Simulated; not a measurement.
SnSiH7O2Cl: results and run times by method

SnSiH7O2Cl has 12 atoms, and is taken here as neutral and with spin multiplicity 1. A geometry optimisation at the PBE0-D4/def2-SVP level (125 basis functions) finished in 36 s, on 4 threads of an Arm Neoverse V2. Every run below took under five minutes.

Neighbour distances at the start include: Sn–Cl 2.39 Å, Sn–O 1.95 to 1.96 Å, Sn–H 1.68 Å, Si–H 1.47 to 1.48 Å. No bond of normal length joins SnH3O2Cl and SiH4, which come within 2.58 Å. Geometry optimisation, computed with an electronic-structure code. Settings: def2-SVP (125 functions); core potential. BHLYP-D4 took 83 s on 4 threads of an Arm Neoverse V2. Result: energy −1118.19214 hartree, dipole 1.39 D.

Neighbour distances at the start include: Sn–Cl 2.35 Å, Sn–O 1.97 Å, Sn–H 1.72 Å, Si–H 1.48 to 1.50 Å. No bond of normal length joins SnH3O2Cl and SiH4, which come within 1.88 Å. Geometry optimisation, run with an electronic-structure code. Settings: def2-SVP (125 functions); core potential. PBE0-D4 took 36 s on 4 threads of an Arm Neoverse V2. Result: energy −1117.90212 hartree, dipole 1.28 D.

The PBE0-D4 run was launched with:
    dft run input.yaml --threads 4 --pin off --max-ram 5120MiB --backend cpu --events-out ev --progress --plain --runs-dir out

Times are wall-clock times, each measured once on a host shared with other jobs, which makes it rough. The program was a development build of December 2026, and later builds may differ in speed. Unless noted, its times include a search for a lower state from other starts. Results belong to these settings; their convergence is not shown here.
